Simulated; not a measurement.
# What PBE and CCSD(T) cost for Sc3

Sc3 has 3 atoms, and is taken here as neutral and with spin multiplicity 6, which need not be its ground state. A run at the CCSD(T)/def2-TZVP level (135 basis functions) took 2.2 min, on 4 threads of an Arm Neoverse V2, building on an earlier run. Every run below took under five minutes.

Neighbour distances: Sc–Sc 2.83 to 2.93 Å. Single points, run with an electronic-structure code. Settings: def2-TZVP (135 functions); unrestricted; no search from other starts; started from an earlier run. Hardware for each run: 4 threads of an Arm Neoverse V2.

| Method | Energy (hartree) | Correlation energy (hartree) | Wall time | Notes |
| --- | --- | --- | --- | --- |
| BLYP-D4 | −2281.98184 | – | 10 s |  |
| PBE-D4 | −2281.27332 | – | 9.5 s |  |
| r²SCAN-D4 | −2281.81358 | – | 24 s |  |
| HF | −2279.14582 | – | 12 s |  |
| B3LYP-D4 | −2281.95018 | – | 12 s |  |
| PBE0-D4 | −2281.33452 | – | 11 s |  |
| r²SCAN0-D4 | −2281.75195 | – | 45 s |  |
| RPA@PBE | −2280.31527 | −1.36663 | 7.0 s | 15 frozen orbitals |
| CCSD(T) | −2279.96320 | −0.81738 | 2.2 min | 15 frozen orbitals |

No ratio to PBE-D4 is drawn for the higher levels, because of different settings or a start from an earlier run. ⟨S²⟩ of the unrestricted determinant reaches 9.94, against 8.75 for a pure spin state. The T1 diagnostic reaches 0.095, so coupled cluster is less dependable here than usual.

The CCSD(T) run was launched with `dft run in.yaml --threads 4 --pin off --events-out ev --progress --plain --max-ram 3916MiB`.

Times are wall-clock times, each measured once on a host shared with other jobs, which makes it rough. The program was a development build of December 2026, and later builds may differ in speed. The results hold for the settings shown, and need not be converged.
